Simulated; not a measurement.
# Timings for SiNH2: PBE, CCSD(T) and more

SiNH2 has 4 atoms, and is taken here as neutral and with spin multiplicity 6, which need not be its ground state. A run at the CCSD(T)/def2-QZVPP level (187 basis functions) finished in 13 s, on 4 threads of an Arm Neoverse V2.

Neighbour distances: Si–N 1.85 Å, Si–H 1.47 Å. Single points, run with an electronic-structure code.

| Method | Basis | Energy (hartree) | Correlation energy (hartree) | Wall time | Hardware | Notes |
| --- | --- | --- | --- | --- | --- | --- |
| PBE | cc-pVDZ (42 functions) | −344.80373 | – | 3.0 s | 1 thread, Arm Neoverse V1 | unrestricted |
| r²SCAN | cc-pVDZ (42 functions) | −344.97560 | – | 5.5 s | 1 thread, Arm Neoverse V1 | unrestricted |
| HF | cc-pVDZ (42 functions) | −344.22926 | – | 0.33 s | 1 thread, Arm Neoverse V1 | unrestricted |
| B3LYP | cc-pVDZ (42 functions) | −345.04048 | – | 1.4 s | 1 thread, Arm Neoverse V1 | unrestricted |
| PBE0 | cc-pVDZ (42 functions) | −344.84025 | – | 1.4 s | 1 thread, Arm Neoverse V1 | unrestricted |
| ωB97M-V | cc-pVDZ (42 functions) | −344.96827 | – | 6.5 s | 1 thread, Arm Neoverse V1 | unrestricted |
| B2PLYP | cc-pVDZ (42 functions) | −344.84029 | – | 1.4 s | 1 thread, Arm Neoverse V1 | 6 frozen orbitals; unrestricted |
| MP2 | 6-31G (26 functions) | −344.23223 | −0.07342 | 0.18 s | 1 thread, Arm Neoverse V1 | 6 frozen orbitals; restricted open-shell; density fitting |
| RPA@PBE | cc-pVDZ (42 functions) | −344.53952 | −0.34670 | 5.5 s | 1 thread, Arm Neoverse V1 | 6 frozen orbitals; unrestricted |
| CCSD(T) | cc-pVDZ (42 functions) | −344.42478 | −0.19553 | 1.8 s | 1 thread, Arm Neoverse V1 | 6 frozen orbitals; unrestricted |
| CCSD(T) | def2-QZVPP (187 functions) | −344.53274 | −0.25727 | 13 s | 4 threads, Arm Neoverse V2 | 6 frozen orbitals; unrestricted |
| CCSDT | cc-pVDZ (42 functions) | −344.42583 | −0.20267 | 96 s | 1 thread, Arm Neoverse V1 | 6 frozen orbitals; restricted open-shell; density fitting; also forces |
| CCSDT(Q) | cc-pVDZ (42 functions) | −344.42612 | −0.19686 | 18 s | 1 thread, Arm Neoverse V1 | 6 frozen orbitals; unrestricted |
| CCSDTQ | 6-31G (26 functions) | −344.26006 | −0.09716 | 36 s | 1 × NVIDIA H100 + 2 threads, AMD EPYC 7R13 (Zen 3) | 6 frozen orbitals; unrestricted |
| full CI | 6-31G (26 functions) | −344.25999 | – | 63 s | 1 × NVIDIA H100 + 2 threads, AMD EPYC 7R13 (Zen 3) | 6 frozen orbitals; restricted open-shell |

No ratio to PBE/cc-pVDZ is drawn for the higher levels, because of different hardware or settings or searches for a lower state. CCSDT(Q)/cc-pVDZ lies 1.34 millihartree below CCSD(T)/cc-pVDZ.

The CCSD(T)/def2-QZVPP run was launched with `dft run in.yaml --threads 4 --pin off --events-out ev --progress --plain --max-ram 9574MiB`.

Each time is the wall time of a single run on a shared host, where other jobs can slow it. Other jobs may have used the GPU too. The program was a development build of December 2026, and later builds may differ in speed. Unless noted, its times include a search for a lower state from other starts. The results hold for the settings shown, and need not be converged.
